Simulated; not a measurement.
# The cost of calculations on C2H9ClOSi2

C2H9ClOSi2 (SMILES CCO[SiH2][SiH2]Cl) has 15 atoms, and is taken here as neutral and with spin multiplicity 1. A geometry optimisation at the B3LYP/def2-SVP level (141 basis functions) finished in 41 s, on 2 threads of an Arm Neoverse V2. Every run below took under a minute.

Neighbour distances at the start include: Si–Cl 2.08 Å, Si–Si 2.36 Å, Si–O 1.70 Å, C–O 1.45 Å. Geometry optimisations, run with an electronic-structure code.
- BLYP-D4 (STO-3G, 51 functions): 22 s on 1 thread of an Intel Xeon Platinum 8375C (Ice Lake); energy −1182.20799 hartree, dipole 2.99 D
- B3LYP (def2-SVP, 141 functions): 41 s on 2 threads of an Arm Neoverse V2; energy −1195.72024 hartree, dipole 2.33 D

No cost ratio is given, since the runs differ in hardware and settings.

The B3LYP/def2-SVP run was launched with `dft run input.yaml --threads 2 --pin off --max-ram 3072MiB --backend cpu --events-out ev --progress --plain --runs-dir out`.

Each time is the wall time of a single run on a shared host, where other jobs can slow it. The program was a development build of December 2026, and later builds may differ in speed. Unless noted, its times include a search for a lower state from other starts. The results hold for the settings shown, and need not be converged.
